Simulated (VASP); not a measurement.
# What PBE and r²SCAN cost for BeZr4Nb3

The system is a crystal of composition BeZr4Nb3. A run at the r²SCAN level (8 atoms, 6×6×6 k mesh) needed 24 min in VASP, with 1 MPI rank on an AMD EPYC (Zen 5).

Cell: 8 atoms, space group R-3m, edges of 6.026 Å, angles of 60.9°, 19.74 Å³ per atom. Single points with forces and stress, computed with VASP 6.6.1. Settings: a 6×6×6 k mesh; no spin polarisation.
- PBE (plane waves to 520 eV with PAW (Be, Nb_sv, Zr_sv)): 38 min with 1 MPI rank on a virtual AMD Turin; no gap, pressure −0.1 GPa
- r²SCAN (plane waves to 660 eV with PAW (Be, Nb_sv, Zr_sv)): 24 min with 1 MPI rank on an AMD EPYC (Zen 5); no gap, pressure −0.2 GPa

No ratio is drawn from the two times, since the runs differ in hardware and settings. The time of r²SCAN includes a first step with PBE, which took 6.2 min. A busy host probably lengthened the run of PBE.

Each step of the r²SCAN run was launched with `mpirun -np 1 vasp_std > vasp.out`.

Times are wall-clock times, each measured once on a shared host, where other jobs can slow it. The results hold for the settings shown, and need not be converged.
